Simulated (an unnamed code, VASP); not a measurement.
# The cost of calculations on Cs2NaCrF6

The system is a crystal of composition Cs2NaCrF6. A run at the r²SCAN level (20 atoms, 4×4×4 k mesh) finished in 16 s in the unnamed code, on 6 threads of an Intel Xeon 6975P-C (Granite Rapids).

Cell: 20 atoms, space group R-3m, edges of 10.630 Å, angles of 34.2°, 16.88 Å³ per atom. Single point with forces, stress, populations and field gradients, computed with VASP 6.6.1. Settings: plane waves to 520 eV with PAW (Cr_pv, Cs_sv, F, Na_pv); a 4×4×4 k mesh; spin-polarised; PBEsol+U (U = 2.5 eV on Cr). Result: gap 3.56 eV, pressure 0.3 GPa, largest force 0.146 eV/Å, net moment 6.00 μB.

Cell: 20 atoms, space group R-3m, edges of 10.630 Å, angles of 34.2°, 16.88 Å³ per atom. Single point with forces and stress, computed with the unnamed code. Settings: plane waves to 500 eV with PAW (an earlier set); a 4×4×4 k mesh; no spin polarisation. r²SCAN took 16 s on 6 threads of an Intel Xeon 6975P-C (Granite Rapids). Result: no gap, pressure 0.6 GPa, largest force 0.388 eV/Å.

The r²SCAN run was launched with `dft run input.yaml --threads 6 --pin off --max-ram 14336MiB --backend cpu --events-out ev --progress --plain --runs-dir out`.

Each time is the wall time of a single run on a host shared with other jobs, which makes it rough. The times of the unnamed code are those of a development build of December 2026. Gaps are read on the k mesh, which can miss the band edges. Results belong to these settings; their convergence is not shown here.
